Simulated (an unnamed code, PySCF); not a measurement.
# How long does CCSD(T) take for C5H2ClF3S?

C5H2ClF3S (SMILES FC(F)(F)c1ccc(Cl)s1) has 12 atoms, and is taken here as neutral and with spin multiplicity 1. A run at the CCSD(T)/def2-SVP level (158 basis functions) needed 2.2 min in the unnamed code, on 2 threads of an Arm Neoverse V2.

Neighbour distances include: C–Cl 1.72 Å, C–S 1.74 Å, C–F 1.34 to 1.35 Å, C–C 1.37 to 1.50 Å. Single points, computed with the unnamed code. Each run used 2 threads of an Arm Neoverse V2.
- MP2 (def2-TZVPP, 360 functions; 18 frozen orbitals): 31 s; energy −1347.94554 hartree, correlation energy −1.88504 hartree
- CCSD(T) (def2-SVP, 158 functions; 18 frozen orbitals): 2.2 min; energy −1346.72567 hartree, correlation energy −1.55218 hartree

No cost ratio is given, since the runs differ in settings.

Another geometry was used too. Neighbour distances include: C–Cl 1.70 Å, C–S 1.73 Å, C–F 1.34 Å, C–C 1.36 to 1.49 Å. NMR calculation, run with PySCF 2.14.0 (with in-house routines). Settings: pcSseg-1 (194 functions); density fitting; continuum solvent, acetonitrile; ωB97X-D. Result: mean C shielding 47.3 ppm, mean H shielding 24.20 ppm, HOMO–LUMO gap 9.37 eV.

Another geometry was used too. Neighbour distances include: C–Cl 1.70 Å, C–S 1.73 Å, C–F 1.34 to 1.35 Å, C–C 1.36 to 1.49 Å. Single point, computed with the unnamed code. Settings: def2-SVP (158 functions); no search from other starts. r²SCAN-D4 took 3.9 s on 2 threads of an Arm Neoverse V2. Result: energy −1348.73002 hartree, HOMO–LUMO gap 4.33 eV.

The CCSD(T)/def2-SVP run was launched with `dft run input.yaml --threads 2 --pin off --max-ram 5220MiB --events-out events.jsonl --progress --plain --runs-dir runs`.

Times are wall-clock times, each measured once on a shared host, where other jobs can slow it. The unnamed code was a development build of December 2026, and later builds may differ in speed. Unless noted, its times include a search for a lower state from other starts. Results belong to these settings; their convergence is not shown here.
